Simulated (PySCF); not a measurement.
# Timings for C3H11GeNO2Si: PBE and PBE0

C3H11GeNO2Si (SMILES CN(C)[C](=O)[GeH2][O][SiH3]) has 19 atoms, and is taken here as neutral and with spin multiplicity 1. An NMR calculation at the PBE0/pcSseg-1 level (222 basis functions) finished in 92 s in PySCF, on 1 thread of an Arm Neoverse N1. Every run below took under five minutes.

Neighbour distances include: Ge–O 1.80 Å, Ge–C 1.99 Å, Si–O 1.66 Å, C–O 1.22 Å. NMR calculations, computed with PySCF 2.14.0 (with in-house routines). Settings: pcSseg-1 (222 functions); density fitting. Each run used 1 thread of an Arm Neoverse N1.

| Method | Mean C shielding (ppm) | Mean H shielding (ppm) | HOMO–LUMO gap (eV) | Wall time | Notes |
| --- | --- | --- | --- | --- | --- |
| PBE | 100.6 | 27.11 | 4.63 | 99 s |  |
| PBE0 | 103.0 | 27.28 | 7.02 | 92 s | also field gradients |

No cost ratio is given, since the runs differ in settings.

Times are wall-clock times, each measured once on a shared host, where other jobs can slow it. The results hold for the settings shown, and need not be converged.
